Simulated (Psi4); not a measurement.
# Timings for P2H2F2: PBE, TPSSh and more

P2H2F2 has 6 atoms, and is taken here with a charge of +1 and with spin multiplicity 2. A run at the TPSSh/6-311+G** level (116 basis functions) needed 94 s in Psi4, on 1 thread of an Intel Xeon Platinum 8259CL (Cascade Lake). Every run below took under five minutes.

Neighbour distances: P–P 2.19 Å, P–F 1.62 Å, P–H 1.40 Å. Single points, run with Psi4 1.11. Settings: 6-311+G** (116 functions); unrestricted.
- PBE (also forces): 25 s on 1 thread of an Intel Xeon 6975P-C (Granite Rapids); energy −882.85704 hartree
- TPSS: 44 s on 1 thread of an Intel Xeon 6975P-C (Granite Rapids); energy −883.41764 hartree
- TPSSh: 94 s on 1 thread of an Intel Xeon Platinum 8259CL (Cascade Lake); energy −883.37861 hartree
- ωB97X-V: 3.2 min on 1 thread of an Intel Xeon Platinum 8259CL (Cascade Lake); energy −883.16383 hartree

No ratio to PBE is drawn for TPSS, TPSSh or ωB97X-V, since the runs differ in hardware or settings.

The TPSSh run was launched with `python calc.py`.

Each time is the wall time of a single run on a shared host, where other jobs can slow it. The results hold for the settings shown, and need not be converged.
